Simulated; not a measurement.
# How long does PBE0 take for Ga2H6O6?

Ga2H6O6 has 14 atoms, and is taken here with a charge of +1 and with spin multiplicity 2. A run at the PBE0-D4/def2-TZVP level (318 basis functions) needed 48 s, on 4 threads of an Arm Neoverse V2. Every run below took under a minute.

Neighbour distances: Ga–O 1.76 to 2.09 Å, O–O 1.44 Å, Ga–H 1.56 Å, O–H 0.96 to 1.02 Å. Single points, run with an electronic-structure code. Settings: def2-TZVP (318 functions); unrestricted; no search from other starts. Hardware for each run: 4 threads of an Arm Neoverse V2.
- PBE-D4 (started from an earlier run): 16 s; energy −4303.55815 hartree
- HF (started from an earlier run): 31 s; energy −4299.08560 hartree
- PBE0-D4: 48 s; energy −4303.59040 hartree

No ratio to PBE-D4 is drawn for PBE0-D4, since the runs differ in settings.

The PBE0-D4 run was launched with `dft run in.yaml --threads 4 --pin off --events-out ev --progress --plain --max-ram 4787MiB`.

Times are wall-clock times, each measured once on a host shared with other jobs, which makes it rough. The times of the program are those of a development build of December 2026. Results belong to these settings; their convergence is not shown here.
